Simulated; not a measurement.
# BeHg3Te4: results and run times by method

The system is a crystal of composition BeHg3Te4. A run at the r²SCAN level (8 atoms, 4×4×4 k mesh) needed 12 s, on 2 threads of an Arm Neoverse V2. Every run below took under a minute.

Cell: 8 atoms, space group P-43m, edges of 6.336 Å, angles of 90°, 31.79 Å³ per atom. Single points with forces and stress, run with an electronic-structure code. Settings: a 4×4×4 k mesh; no spin polarisation. Each run used 2 threads of an Arm Neoverse V2.
- PBE (plane waves to 420 eV with PAW; also bands on a path): 9.6 s; gap 0.13 eV, pressure 1.2 GPa, largest force 0.138 eV/Å
- r²SCAN (plane waves to 500 eV with PAW): 12 s; gap 0.47 eV, pressure 0.0 GPa, largest force 0.000 eV/Å

No ratio is drawn from the two times, since the runs differ in settings.

The r²SCAN run was launched with `dft run input.yaml --threads 2 --pin off --max-ram 3686MiB --backend cpu --events-out ev --progress --plain --runs-dir out`.

Each time is the wall time of a single run on a shared host, where other jobs can slow it. The times of the program are those of a development build of December 2026. Gaps are read on the k mesh, which can miss the band edges. The results hold for the settings shown, and need not be converged.
